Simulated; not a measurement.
# AlBSi2H7: results and run times by method

AlBSi2H7 has 11 atoms, and is taken here with a charge of +1 and with spin multiplicity 1. A run at the r²SCAN-D4/def2-SVP level (103 basis functions) took 3.6 s, on 1 thread of an Intel Xeon Platinum 8259CL (Cascade Lake). Every run below took under ten seconds.

Neighbour distances include: Al–Si 2.56 Å, B–Si 1.95 to 2.00 Å, Si–H 1.47 Å, Al–H 1.54 to 1.60 Å. Single points, run with an electronic-structure code. Hardware for each run: 1 thread of an Intel Xeon Platinum 8259CL (Cascade Lake).
- r²SCAN-D4 (def2-SVP, 103 functions; no search from other starts): 3.6 s; energy −849.67816 hartree, HOMO–LUMO gap 2.33 eV
- HF (STO-3G, 39 functions): 0.48 s; energy −838.36638 hartree

No cost ratio is given, since the runs differ in settings.

The r²SCAN-D4/def2-SVP run was launched with `dft run input.yaml --threads 1 --pin off --max-ram 2610MiB --events-out events.jsonl --progress --plain --runs-dir runs`.

Each time is the wall time of a single run on a host shared with other jobs, which makes it rough. The times of the program are those of a development build of December 2026. Unless noted, its times include a search for a lower state from other starts. The results hold for the settings shown, and need not be converged.
